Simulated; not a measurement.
# What PBE and PBE0 cost for C27H17F3OS3

C27H17F3OS3 has 51 atoms, and is taken here with a charge of +1 and with spin multiplicity 2. A run at the PBE0-D4/def2-SVP level (573 basis functions) finished in 14 s, on one NVIDIA H100 GPU and 2 threads of an AMD EPYC 7R13 (Zen 3).

Neighbour distances include: C–S 1.75 Å, C–F 1.32 to 1.36 Å, C–O 1.36 to 1.42 Å, C–C 1.36 to 1.46 Å. Single points, run with an electronic-structure code. Settings: def2-SVP (573 functions); unrestricted; no search from other starts; density fitting. Each one ran with one NVIDIA H100 GPU and 2 threads of an AMD EPYC 7R13 (Zen 3).

| Method | Energy (hartree) | Wall time | Notes |
| --- | --- | --- | --- |
| PBE-D4 | −2604.70962 | 13 s | started from an earlier run |
| PBE0-D4 | −2604.84755 | 14 s |  |

No cost ratio is given, since the runs differ in settings. A busy host probably lengthened the run of PBE-D4.

The PBE0-D4 run was launched with `dft run in.yaml --threads 2 --pin off --events-out ev --progress --plain --max-ram 32768MiB --backend cuda --devices 0, --max-vram 18GiB`.

Each time is the wall time of a single run on a host shared with other jobs, which makes it rough. Other jobs may have used the GPU too. The program was a development build of December 2026, and later builds may differ in speed. The results hold for the settings shown, and need not be converged.
